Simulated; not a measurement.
# What PBE and r²SCAN cost for CaTi4Cu3O12

The system is a crystal of composition CaTi4Cu3O12. A relaxation of cell and atoms at the r²SCAN level (20 atoms, 6×6×6 k mesh) took 70 s, on 6 threads of an Intel Xeon Platinum 8488C (Sapphire Rapids).

Starting cell: 20 atoms, space group Im-3, edges of 6.401 Å, angles of 109.5°, 10.09 Å³ per atom. Relaxations of cell and atoms, run with an electronic-structure code. Settings: a 6×6×6 k mesh.
- PBE (plane waves to 420 eV with PAW; spin-polarised; also populations): 75 s on 8 threads of an AMD EPYC 7R43 (Zen 3); relaxed volume 10.35 Å³/atom, gap 0.11 eV, net moment 3.00 μB
- r²SCAN (plane waves to 500 eV with PAW (an earlier set); no spin polarisation): 70 s on 6 threads of an Intel Xeon Platinum 8488C (Sapphire Rapids); relaxed volume 10.06 Å³/atom, no gap

No cost ratio is given, since the runs differ in hardware and settings.

The r²SCAN run was launched with `dft run input.yaml --threads 6 --pin off --max-ram 14336MiB --backend cpu --events-out ev --progress --plain --runs-dir out`.

Each time is the wall time of a single run on a shared host, where other jobs can slow it. The program was a development build of December 2026, and later builds may differ in speed. With spin, its times can include a search for a lower state. Gaps are read on the k mesh, which can miss the band edges. The results hold for the settings shown, and need not be converged.
